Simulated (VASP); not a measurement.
What r²SCAN and HSE06 cost for Pb2S

The system is a crystal of composition Pb2S. A run at the HSE06 level (3 atoms, 4×4×4 k mesh) finished in 28 min in VASP, with 1 MPI rank on an AMD EPYC (Zen 5).

Starting cell: 3 atoms, space group Fm-3m, edges of 5.066 Å, angles of 60°, 30.64 Å³ per atom. Relaxation of cell and atoms, computed with VASP 6.6.1. Settings: plane waves to 550 eV with PAW (Pb_d, S); a 4×4×4 k mesh; no spin polarisation. r²SCAN took 4.8 min with 1 MPI rank on an Intel Xeon Platinum 8481C (Sapphire Rapids). Result: relaxed volume 30.08 Å³/atom, no gap.

The time of r²SCAN includes a first relaxation with PBE, which took 22 s.

Another cell: 3 atoms, space group Fm-3m, edges of 5.021 Å, angles of 60°, 29.83 Å³ per atom. Single point with fields on a grid, run with VASP 6.6.1. Settings: plane waves to 400 eV with PAW (Pb_d, S); a 4×4×4 k mesh; no spin polarisation. HSE06 took 28 min with 1 MPI rank on an AMD EPYC (Zen 5). Result: no gap, pressure −0.1 GPa.

The time of HSE06 includes a first step with PBE, which took 13 s.

Each step of the HSE06 run was launched with:
    mpirun -np 1 vasp_std > vasp.out

Times are wall-clock times, each measured once on a shared host, where other jobs can slow it. Results belong to these settings; their convergence is not shown here.
